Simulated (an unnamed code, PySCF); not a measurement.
# How long does CCSD(T) take for C7H7NO?

C7H7NO (SMILES N#CCC1CC=CC1=O) has 16 atoms, and is taken here as neutral and with spin multiplicity 1. A run at the CCSD(T)/def2-SVP level (161 basis functions) finished in 70 s in the unnamed code, on 4 threads of an Arm Neoverse V1.

Neighbour distances: C–O 1.21 Å, C–N 1.14 Å, C–C 1.33 to 1.53 Å, C–H 1.07 to 1.09 Å. NMR calculations with field gradients, computed with PySCF 2.14.0 (with in-house routines). Settings: pcSseg-1 (188 functions); density fitting. Each one ran with 1 thread of an Intel Xeon Platinum 8488C (Sapphire Rapids).
- PW91 (also a triplet excitation): mean C shielding 73.8 ppm, mean H shielding 27.76 ppm, HOMO–LUMO gap 3.22 eV
- PBE0 (also fields on a grid): mean C shielding 79.0 ppm, mean H shielding 27.82 ppm, HOMO–LUMO gap 5.78 eV

Another geometry was used too. Neighbour distances: C–O 1.21 Å, C–N 1.16 Å, C–C 1.35 to 1.54 Å, C–H 1.09 to 1.11 Å. Single points, computed with the unnamed code. Hardware for each run: 4 threads of an Arm Neoverse V1.
- MP2 (def2-TZVPP, 377 functions; 9 frozen orbitals): 17 s; energy −400.12193 hartree, correlation energy −1.52398 hartree
- CCSD(T) (def2-SVP, 161 functions; 9 frozen orbitals): 70 s; energy −399.50098 hartree, correlation energy −1.35556 hartree

No cost ratio is given, since the runs differ in settings.

Another geometry was used too. Neighbour distances: C–O 1.21 Å, C–N 1.14 Å, C–C 1.33 to 1.53 Å, C–H 1.07 to 1.10 Å. Single point, run with the unnamed code. Settings: def2-SVP (161 functions); no search from other starts. r²SCAN-D4 took 2.6 s on 4 threads of an Arm Neoverse V1. Result: energy −400.37709 hartree.

The CCSD(T)/def2-SVP run was launched with `dft run input.yaml --threads 4 --pin off --max-ram 7830MiB --events-out events.jsonl --progress --plain --runs-dir runs`.

Each time is the wall time of a single run on a host shared with other jobs, which makes it rough. The unnamed code was a development build of December 2026, and later builds may differ in speed. Unless noted, its times include a search for a lower state from other starts. The results hold for the settings shown, and need not be converged.
